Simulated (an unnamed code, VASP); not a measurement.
# How long does G₀W₀+BSE@PBE take for CdI2?

The system is a sheet of composition CdI2. A run at the G₀W₀+BSE@PBE level (3 atoms, 8×8×1 k mesh) finished in 5.9 min in VASP, with 4 MPI ranks on an Intel Xeon Platinum 8559C (Emerald Rapids).

Cell: 3 atoms, edges of 4.244, 7.351 and 19.419 Å, angles of 90°, 90° and 30°. Single points, run with VASP 6.6.1. Settings: an 8×8×1 k mesh.

| Method | Basis | Gap (eV) | Lowest direct exciton (eV) | Largest force (eV/Å) | Wall time | Hardware | Notes |
| --- | --- | --- | --- | --- | --- | --- | --- |
| LDA+SOC | PAW (Cd, I), 440 eV | – | – | 0.242 | 11 min | 8 MPI ranks, Intel Xeon Platinum 8488C (Sapphire Rapids) | noncollinear spin; also forces, stress, bands on a path and populations |
| G₀W₀+BSE@PBE | PAW (Cd_GW, I_GW), 200 eV | 4.29 | 3.48 | – | 5.9 min | 4 MPI ranks, Intel Xeon Platinum 8559C (Emerald Rapids) | 133 bands; screening to 80 eV; BSE over 4 filled and 1 empty bands; PRECFOCK = Fast in GW; no spin polarisation |

No ratio is drawn from the two times, since the runs differ in hardware and settings. The 4.29 eV of G₀W₀+BSE@PBE is a quasiparticle gap; its starting point has 2.49 eV. The exciton of G₀W₀+BSE@PBE is to be compared with that run's direct quasiparticle gap of 4.54 eV. Of the 5.9 min for G₀W₀+BSE@PBE, the GW step itself took 4.9 min and the BSE step took 6.6 s.

Another structure of this composition: 3 atoms, edges of 4.243, 4.243 and 19.475 Å, angles of 90°, 90° and 120°. Single points with fields on a grid, run with the unnamed code. Settings: plane waves to 420 eV with PAW (an earlier set); no spin polarisation. Each run used 4 threads of an Arm Neoverse V2.

| Method | k mesh | Gap (eV) | Largest force (eV/Å) | Notes |
| --- | --- | --- | --- | --- |
| PBE | 12×12×1 | 2.44 | 0.087 | also forces |
| PBE0 | 6×6×1 | 4.11 | – |  |

Each step of the G₀W₀+BSE@PBE run was launched with `mpirun -np 4 vasp_std > vasp.out`.

Times are wall-clock times, each measured once on a host shared with other jobs, which makes it rough. Gaps are read on the k mesh, which can miss the band edges. Results belong to these settings; their convergence is not shown here.
